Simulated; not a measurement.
# Timings for CH3CuO: r²SCAN and PBE0

CH3CuO (SMILES C[O][Cu]) has 6 atoms, and is taken here as neutral and with spin multiplicity 3, which need not be its ground state. A run at the PBE0/def2-TZVPD level (152 basis functions) finished in 20 s, on 2 threads of an Arm Neoverse V1. Every run below took under a minute.

Neighbour distances: Cu–O 1.79 Å, C–O 1.39 Å, C–H 1.10 Å. Single point, computed with an electronic-structure code. Settings: def2-TZVPD (152 functions); unrestricted. PBE0 took 20 s on 2 threads of an Arm Neoverse V1. Result: energy −1755.24020 hartree.

Another geometry was used too. Neighbour distances: Cu–O 1.76 Å, C–O 1.39 Å, C–H 1.10 Å. Single point, computed with an electronic-structure code. Settings: def2-SVP (74 functions); unrestricted; no search from other starts. r²SCAN-D4 took 6.3 s on 2 threads of an Arm Neoverse V1. Result: energy −1755.16340 hartree.

The PBE0/def2-TZVPD run was launched with `dft run input.yaml --threads 2 --pin off --max-ram 4350MiB --events-out events.jsonl --progress --plain --runs-dir runs`.

Times are wall-clock times, each measured once on a shared host, where other jobs can slow it. The program was a development build of December 2026, and later builds may differ in speed. Unless noted, its times include a search for a lower state from other starts. Results belong to these settings; their convergence is not shown here.
